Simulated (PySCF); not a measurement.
# C7H11F: results and run times by method

C7H11F (SMILES C=C1C(F)CC1CC) has 19 atoms, and is taken here as neutral and with spin multiplicity 1. A TDDFT calculation at the B3LYP/def2-SVPD level (251 basis functions) needed 38 s in PySCF, on 1 thread of an Arm Neoverse V1.

Neighbour distances: C–F 1.38 Å, C–C 1.32 to 1.55 Å, C–H 1.08 to 1.10 Å. TDDFT calculation with polarisability, run with PySCF 2.14.0 (with in-house routines). Settings: def2-SVPD (251 functions); density fitting. B3LYP (6 singlets; Tamm–Dancoff) took 38 s on 1 thread of an Arm Neoverse V1. Result: lowest singlet excitation 6.49 eV, HOMO–LUMO gap 6.71 eV.

The geometry is the same as above. NMR calculation, computed with PySCF 2.14.0 (with in-house routines). Settings: pcSseg-1 (191 functions); density fitting; continuum solvent, water. BLYP took 30 s on 1 thread of an Arm Neoverse V1. Result: mean C shielding 104.8 ppm, mean H shielding 29.01 ppm, HOMO–LUMO gap 5.10 eV.

Each time is the wall time of a single run on a host shared with other jobs, which makes it rough. Results belong to these settings; their convergence is not shown here.
